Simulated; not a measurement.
# Timings for C2H5MgO: HF and r²SCAN

C2H5MgO (SMILES C[C]=[O+][MgH2-]) has 9 atoms, and is taken here as neutral and with spin multiplicity 2. A run at the r²SCAN-D4/def2-SVP level (85 basis functions) took 2.3 s, on 2 threads of an Arm Neoverse V2.

Neighbour distances include: Mg–O 1.99 Å, C–O 1.20 Å, C–C 1.48 Å, Mg–H 1.61 to 1.68 Å. Single points, computed with an electronic-structure code. Settings: unrestricted. Hardware for each run: 2 threads of an Arm Neoverse V2.

| Method | Basis | Energy (hartree) | Wall time | Notes |
| --- | --- | --- | --- | --- |
| r²SCAN-D4 | def2-SVP (85 functions) | −354.12415 | 2.3 s | no search from other starts |
| HF | STO-3G (29 functions) | −348.56152 | 0.18 s |  |

No ratio is drawn from the two times, since the runs differ in settings.

The r²SCAN-D4/def2-SVP run was launched with `dft run input.yaml --threads 2 --pin off --max-ram 4350MiB --events-out events.jsonl --progress --plain --runs-dir runs`.

Each time is the wall time of a single run on a host shared with other jobs, which makes it rough. The times of the program are those of a development build of December 2026. Unless noted, its times include a search for a lower state from other starts. The results hold for the settings shown, and need not be converged.
